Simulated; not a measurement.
# La15HO24: results and run times by method

The system is a supercell of composition La15HO24 with a charge of −1 per cell. A run at the HSE06 level (40 atoms, 1×1×1 shifted k mesh) took 4.5 min, on 8 threads of an Intel Xeon 6975P-C (Granite Rapids), building on an earlier run.

Cell: 40 atoms, edges of 7.881, 7.881 and 12.376 Å, angles of 90°, 90° and 120°, 16.64 Å³ per atom. Single points with forces, computed with an electronic-structure code. Settings: a 1×1×1 shifted k mesh; spin-polarised; total moment held. Each one ran with 8 threads of an Intel Xeon 6975P-C (Granite Rapids).
- PBE (plane waves to 550 eV with PAW (an earlier set)): 14 s; gap 0.14 eV, largest force 0.040 eV/Å, net moment 1.00 μB
- r²SCAN (plane waves to 500 eV with PAW (an earlier set)): 20 s; gap 0.19 eV, largest force 0.391 eV/Å, net moment 1.00 μB
- HSE06 (plane waves to 420 eV with PAW (an earlier set); started from an earlier run; also populations, field gradients and analysis of states): 4.5 min; gap 0.60 eV, largest force 0.563 eV/Å, net moment 1.00 μB

No ratio to PBE is drawn for r²SCAN or HSE06, since the runs differ in settings. At one k point in this cell, the results of HSE06 may be off.

The HSE06 run was launched with `dft run input.yaml --threads 8 --pin off --max-ram 18841MiB --backend cpu --events-out ev --progress --plain --runs-dir out`.

Each time is the wall time of a single run on a shared host, where other jobs can slow it. The program was a development build of December 2026, and later builds may differ in speed. With spin, its times can include a search for a lower state. Gaps lie between the cell's highest filled and lowest empty level on the k mesh. The 1×1×1 mesh is coarse, and a denser one would cost more. The results hold for the settings shown, and need not be converged.
